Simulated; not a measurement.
MgZnBH at 2 levels of theory: results, times and hardware

MgZnBH (SMILES [BH]1[Mg][Zn]1) has 4 atoms, and is taken here as neutral and with spin multiplicity 3, which need not be its ground state. A run at the PBE0/def2-TZVPD level (132 basis functions) took 20 s, on 1 thread of an Arm Neoverse V2. Every run below took under a minute.

Neighbour distances: Mg–Zn 3.00 Å, Zn–B 2.12 Å, Mg–B 2.31 Å, B–H 1.24 Å. Single point, computed with an electronic-structure code. Settings: def2-TZVPD (132 functions); unrestricted. PBE0 took 20 s on 1 thread of an Arm Neoverse V2. Result: energy −2004.40218 hartree.

Another geometry was used too. Neighbour distances: Mg–Zn 2.80 Å, Zn–B 2.08 Å, Mg–B 2.13 Å, B–H 1.23 Å. Single point, run with an electronic-structure code. Settings: def2-SVP (68 functions); unrestricted; no search from other starts. r²SCAN-D4 took 5.1 s on 1 thread of an Arm Neoverse V2. Result: energy −2004.37076 hartree.

The PBE0/def2-TZVPD run was launched with:
    dft run input.yaml --threads 1 --pin off --max-ram 2610MiB --events-out events.jsonl --progress --plain --runs-dir runs

Times are wall-clock times, each measured once on a shared host, where other jobs can slow it. The program was a development build of December 2026, and later builds may differ in speed. Unless noted, its times include a search for a lower state from other starts. The results hold for the settings shown, and need not be converged.
